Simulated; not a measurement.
Timings for C2H4FKO: BLYP, MP2 and more

C2H4FKO (SMILES C=CF.[OH][K]) has 9 atoms, and is taken here as neutral and with spin multiplicity 1. A run at the MP2/def2-SVPD level (145 basis functions) needed 13 s, on 1 thread of an Intel Xeon at 2.5 GHz (Skylake/Cascade Lake). Every run below took under a minute.

Neighbour distances include: K–O 2.15 Å, C–F 1.36 Å, C–C 1.31 Å, O–H 0.96 Å. No bond of normal length joins C2H3F and KHO, which come within 1.81 Å. Single points, run with an electronic-structure code. Settings: def2-SVPD (145 functions). Each run used 1 thread of an Intel Xeon at 2.5 GHz (Skylake/Cascade Lake).

Method             Energy (hartree)  Correlation energy (hartree)  Wall time  Notes
BLYP               −853.29178        –                             14 s
RPBE-D3(BJ)        −853.30728        –                             9.9 s
B97M-V             −853.12358        –                             35 s
r²SCAN-D3(BJ)-ATM  −853.18320        –                             14 s
HF                 −851.24085        –                             4.2 s
LC-ωPBE            −853.05872        –                             11 s
MP2                −851.99534        −0.75445                      13 s       9 frozen orbitals

At the same numerical settings on the same kind of machine, LC-ωPBE took about 0.77 times as long as BLYP, and MP2 about 0.89 times. A ratio under one can come from fewer iterations or a quieter host. No ratio to BLYP is drawn for B97M-V or r²SCAN-D3(BJ)-ATM, because of different settings or possibly different loads on the hosts.

The MP2 run was launched with:
    dft run in.yaml --threads 1 --pin off --max-ram 2610MiB --events-out events.jsonl --progress --plain --runs-dir runs

Times are wall-clock times, each measured once on a host shared with other jobs, which makes it rough. The program was a development build of December 2026, and later builds may differ in speed. Unless noted, its times include a search for a lower state from other starts. The results hold for the settings shown, and need not be converged.
